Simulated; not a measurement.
# BSi3H6Cl at 2 levels of theory: results, times and hardware

BSi3H6Cl has 11 atoms, and is taken here as neutral and with spin multiplicity 1. A run at the r²SCAN-D4/def2-SVP level (116 basis functions) took 3.6 s, on 2 threads of an Intel Xeon Platinum 8259CL (Cascade Lake). Every run below took under ten seconds.

Neighbour distances: Si–Cl 2.09 Å, B–Si 1.87 to 1.97 Å, Si–H 1.47 to 1.48 Å. Single points, run with an electronic-structure code. Each one ran with 2 threads of an Intel Xeon Platinum 8259CL (Cascade Lake).
- r²SCAN-D4 (def2-SVP, 116 functions; no search from other starts): 3.6 s; energy −1356.54218 hartree, HOMO–LUMO gap 2.16 eV
- HF (STO-3G, 47 functions): 0.40 s; energy −1339.18724 hartree

No cost ratio is given, since the runs differ in settings.

The r²SCAN-D4/def2-SVP run was launched with `dft run input.yaml --threads 2 --pin off --max-ram 4350MiB --events-out events.jsonl --progress --plain --runs-dir runs`.

Each time is the wall time of a single run on a shared host, where other jobs can slow it. The program was a development build of December 2026, and later builds may differ in speed. Unless noted, its times include a search for a lower state from other starts. Results belong to these settings; their convergence is not shown here.
